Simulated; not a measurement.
# How long does r²SCAN take for C2H3FGeLi2?

C2H3FGeLi2 has 9 atoms, and is taken here as neutral and with spin multiplicity 1. A run at the r²SCAN-D4/def2-SVP level (107 basis functions) took 1.9 s, on 2 threads of an Intel Xeon at 2.7 GHz. Every run below took under ten seconds.

Neighbour distances include: Ge–C 1.95 to 1.99 Å, Li–Ge 2.72 to 2.84 Å, C–C 1.34 Å, Li–F 1.64 to 1.89 Å. Single points, computed with an electronic-structure code. Each one ran with 2 threads of an Intel Xeon at 2.7 GHz.

| Method | Basis | Energy (hartree) | Wall time | Notes |
| --- | --- | --- | --- | --- |
| r²SCAN-D4 | def2-SVP (107 functions) | −2269.37780 | 1.9 s | no search from other starts |
| HF | STO-3G (46 functions) | −2241.00705 | 0.39 s |  |

No cost ratio is given, since the runs differ in settings.

The r²SCAN-D4/def2-SVP run was launched with `dft run input.yaml --threads 2 --pin off --max-ram 4350MiB --events-out events.jsonl --progress --plain --runs-dir runs`.

Each time is the wall time of a single run on a shared host, where other jobs can slow it. The program was a development build of December 2026, and later builds may differ in speed. Unless noted, its times include a search for a lower state from other starts. Results belong to these settings; their convergence is not shown here.
